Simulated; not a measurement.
# AlPNH: results and run times by method

AlPNH has 4 atoms, and is taken here as neutral and with spin multiplicity 5, which need not be its ground state. A run at the CCSD(T)/cc-pVDZ level (55 basis functions) took 9.0 s, on 1 thread of an Arm Neoverse V1. Every run below took under a minute.

Neighbour distances: Al–P 2.30 Å, P–N 1.66 Å, Al–N 1.75 Å, Al–H 1.57 Å. Single points, computed with an electronic-structure code. Settings: cc-pVDZ (55 functions). Hardware for each run: 1 thread of an Arm Neoverse V1.

| Method | Energy (hartree) | Correlation energy (hartree) | Wall time | Notes |
| --- | --- | --- | --- | --- |
| PBE | −638.52098 | – | 16 s | unrestricted |
| B97M-V | −638.72045 | – | 59 s | unrestricted |
| r²SCAN | −638.79989 | – | 38 s | unrestricted |
| HF | −637.48509 | – | 4.0 s | unrestricted |
| B3LYP | −638.90733 | – | 22 s | unrestricted |
| PBE0 | −638.56969 | – | 5.5 s | unrestricted |
| ωB97M-V | −638.81430 | – | 46 s | unrestricted |
| B2PLYP | −638.56331 | – | 18 s | 11 frozen orbitals; unrestricted |
| RPA@PBE | −637.93834 | −0.51376 | 17 s | 11 frozen orbitals; unrestricted |
| BCCD | −637.77702 | −0.29194 | 32 s | 11 frozen orbitals; unrestricted |
| CCSD(T) | −637.78716 | −0.31431 | 9.0 s | 11 frozen orbitals; restricted open-shell |

No ratio to PBE is drawn for the higher levels, because of different settings or searches for a lower state.

The CCSD(T) run was launched with `dft run in.yaml --threads 1 --pin off --events-out ev --progress --plain --max-ram 2393MiB`.

Times are wall-clock times, each measured once on a host shared with other jobs, which makes it rough. The program was a development build of December 2026, and later builds may differ in speed. Unless noted, its times include a search for a lower state from other starts. Results belong to these settings; their convergence is not shown here.
